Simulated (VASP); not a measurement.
# Timings for CP3: PBE and r²SCAN

The system is a crystal of composition CP3. A run at the r²SCAN level (8 atoms, 6×6×6 k mesh) finished in 25 min in VASP, with 1 MPI rank on an Intel Xeon.

Cell: 8 atoms, space group C2/m, edges of 6.129, 6.129 and 5.871 Å, angles of 104.6°, 104.6° and 60.1°, 22.86 Å³ per atom. Single points with forces and stress, run with VASP 6.6.1. Settings: no spin polarisation.
- PBE (plane waves to 600 eV with PAW (C, P); 8×8×8 mesh): 13 min with 1 MPI rank on an AMD EPYC (Zen 5); gap 1.03 eV, pressure −0.3 GPa, largest force 0.105 eV/Å
- r²SCAN (plane waves to 660 eV with PAW (C, P); 6×6×6 mesh; also fields on a grid): 25 min with 1 MPI rank on an Intel Xeon; gap 1.18 eV, pressure −1.7 GPa, largest force 0.633 eV/Å

No cost ratio is given, since the runs differ in hardware and settings. The time of r²SCAN includes a first step with PBE, which took 6.4 min.

Each step of the r²SCAN run was launched with `mpirun -np 1 vasp_std > vasp.out`.

Each time is the wall time of a single run on a host shared with other jobs, which makes it rough. Gaps are read on the k mesh, which can miss the band edges. Results belong to these settings; their convergence is not shown here.
